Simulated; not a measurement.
# C6H3ClZr at 3 levels of theory: results, times and hardware

C6H3ClZr has 11 atoms, and is taken here as neutral and with spin multiplicity 1. A run at the CCSD(T)/def2-SVP level (148 basis functions) took 43 s, on 2 threads of an Intel Xeon 6975P-C (Granite Rapids).

Neighbour distances include: Zr–Cl 2.53 Å, Zr–C 2.04 to 2.27 Å, C–Cl 1.69 to 2.02 Å, C–C 1.23 Å. Single points, run with an electronic-structure code. Settings: core potential. Each run used 2 threads of an Intel Xeon 6975P-C (Granite Rapids).
- MP2 (def2-TZVPP, 326 functions; 11 frozen orbitals): 17 s; energy −736.15253 hartree, correlation energy −1.44424 hartree
- CCSD(T) (def2-SVP, 148 functions; 11 frozen orbitals): 43 s; energy −735.50729 hartree, correlation energy −1.25497 hartree

No cost ratio is given, since the runs differ in settings. The T1 diagnostic reaches 0.060, so coupled cluster is less dependable here than usual.

Another geometry was used too. Neighbour distances include: Zr–Cl 2.70 Å, Zr–C 2.20 to 2.23 Å, C–Cl 1.62 to 1.72 Å, C–C 1.21 Å. Single point, computed with an electronic-structure code. Settings: def2-SVP (148 functions); no search from other starts; core potential. r²SCAN-D4 took 2.3 s on 2 threads of an Intel Xeon 6975P-C (Granite Rapids). Result: energy −736.82137 hartree, HOMO–LUMO gap 1.17 eV.

The CCSD(T)/def2-SVP run was launched with `dft run input.yaml --threads 2 --pin off --max-ram 6090MiB --events-out events.jsonl --progress --plain --runs-dir runs`.

Each time is the wall time of a single run on a shared host, where other jobs can slow it. The program was a development build of December 2026, and later builds may differ in speed. Unless noted, its times include a search for a lower state from other starts. The results hold for the settings shown, and need not be converged.
